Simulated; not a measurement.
# NbW: results and run times by method

The system is a crystal of composition NbW. A run at the B3LYP level (2 atoms, 6×6×4 k mesh) finished in 72 s, on one NVIDIA H100 GPU and 2 threads of an AMD EPYC 7R13 (Zen 3).

Cell: 2 atoms, space group P-6m2, edges of 2.801, 2.801 and 3.993 Å, angles of 90°, 90° and 120°, 13.56 Å³ per atom. Single points with forces and stress, run with an electronic-structure code.

| Method | Basis | k mesh | Gap (eV) | Pressure (GPa) | Wall time | Hardware | Notes |
| --- | --- | --- | --- | --- | --- | --- | --- |
| PBE | PAW, 420 eV | 11×11×7 | none | 86.6 | 2.8 s | 1 thread, Intel Xeon at 2.3 GHz | no spin polarisation; also fields on a grid |
| HF | PAW, 420 eV | 6×6×4 | none | 105.0 | 50 s | 1 × NVIDIA H100 + 2 threads, AMD EPYC 7R13 (Zen 3) | no spin polarisation; also fields on a grid |
| B3LYP | PAW, 420 eV | 6×6×4 | none | 93.2 | 72 s | 1 × NVIDIA H100 + 2 threads, AMD EPYC 7R13 (Zen 3) | no spin polarisation |
| PBE0+SOC | fully relativistic PAW, 420 eV | 5×5×3 | none | 81.5 | 59 s | 1 × NVIDIA H100 + 2 threads, AMD EPYC 7R13 (Zen 3) | noncollinear spin; also fields on a grid |
| PBEsol0 | PAW, 420 eV | 6×6×4 | none | 76.0 | 1.7 min | 1 × NVIDIA H100 + 2 threads, AMD EPYC 7R13 (Zen 3) | no spin polarisation; also fields on a grid |

No ratio to PBE is drawn for B3LYP, PBE0+SOC or PBEsol0, since the runs differ in hardware and settings.

The starting cell is the same as above. Relaxation of cell and atoms, computed with an electronic-structure code. Further output: fields on a grid. Settings: plane waves to 420 eV with PAW; a 6×6×4 k mesh; no spin polarisation. HSE06 took 3.5 min on one NVIDIA H100 GPU and 2 threads of an AMD EPYC 7R13 (Zen 3). Result: relaxed volume 17.30 Å³/atom, no gap.

Each time is the wall time of a single run on a shared host, where other jobs can slow it. Other jobs may have used the GPU too. The program was a development build of December 2026, and later builds may differ in speed. With spin, its times can include a search for a lower state. The 5×5×3 mesh is coarse, and a denser one would cost more. The results hold for the settings shown, and need not be converged.
